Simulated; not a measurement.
# C2H9BGeS at 4 levels of theory: results, times and hardware

C2H9BGeS (SMILES CCB[S][GeH3]) has 14 atoms, and is taken here as neutral and with spin multiplicity 1. A run at the CCSD(T)/def2-SVP level (137 basis functions) needed 20 s, on 4 threads of an Arm Neoverse V1. Every run below took under a minute.

Neighbour distances include: Ge–S 2.25 Å, B–S 1.80 Å, C–C 1.53 Å, B–C 1.57 Å. Single points, computed with an electronic-structure code. Hardware for each run: 4 threads of an Arm Neoverse V1.

| Method | Basis | Energy (hartree) | Correlation energy (hartree) | HOMO–LUMO gap (eV) | Dipole (D) | Wall time | Notes |
| --- | --- | --- | --- | --- | --- | --- | --- |
| PBE0 | def2-SVPD (197 functions) | −2580.72508 | – | 6.90 | 0.86 | 5.7 s | also forces |
| MP2 | def2-TZVPP (309 functions) | −2579.54668 | −0.89410 | – | – | 6.9 s | 17 frozen orbitals |
| CCSD(T) | def2-SVP (137 functions) | −2578.96695 | −0.82705 | – | – | 20 s | 17 frozen orbitals |

No ratio to PBE0/def2-SVPD is drawn for MP2/def2-TZVPP or CCSD(T)/def2-SVP, since the runs differ in settings.

Another geometry was used too. Neighbour distances include: Ge–S 2.22 Å, B–S 1.76 Å, C–C 1.54 Å, B–C 1.58 Å. Single point, run with an electronic-structure code. Settings: def2-SVP (137 functions); no search from other starts. r²SCAN-D4 took 1.9 s on 4 threads of an Arm Neoverse V1. Result: energy −2581.14327 hartree.

The CCSD(T)/def2-SVP run was launched with `dft run input.yaml --threads 4 --pin off --max-ram 7830MiB --events-out events.jsonl --progress --plain --runs-dir runs`.

Times are wall-clock times, each measured once on a shared host, where other jobs can slow it. The program was a development build of December 2026, and later builds may differ in speed. Unless noted, its times include a search for a lower state from other starts. Results belong to these settings; their convergence is not shown here.
